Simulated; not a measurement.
# What PBE and r²SCAN cost for TaRh2

The system is a crystal of composition TaRh2. A run at the r²SCAN level (12 atoms, 6×8×4 k mesh) finished in 2.1 min, on 4 threads of an Arm Neoverse N1.

Cell: 12 atoms, space group Pnma, edges of 5.476, 4.014 and 8.220 Å, angles of 90°, 15.06 Å³ per atom. Single points with forces and stress, run with an electronic-structure code. Settings: no spin polarisation.

| Method | Basis | k mesh | Gap (eV) | Pressure (GPa) | Largest force (eV/Å) | Wall time | Hardware | Notes |
| --- | --- | --- | --- | --- | --- | --- | --- | --- |
| PBE | PAW, 420 eV | 4×4×2 | none | 4.5 | 0.065 | 6.9 s | 4 threads, Intel Xeon Platinum 8175M (Skylake) |  |
| r²SCAN | PAW, 500 eV | 6×8×4 | none | −1.1 | 0.037 | 2.1 min | 4 threads, Arm Neoverse N1 | also Bader charges and fields on a grid |

No cost ratio is given, since the runs differ in hardware and settings.

The r²SCAN run was launched with `dft run input.yaml --threads 4 --pin off --max-ram 8192MiB --backend cpu --events-out ev --progress --plain --runs-dir out`.

Times are wall-clock times, each measured once on a host shared with other jobs, which makes it rough. The times of the program are those of a development build of December 2026. The results hold for the settings shown, and need not be converged.
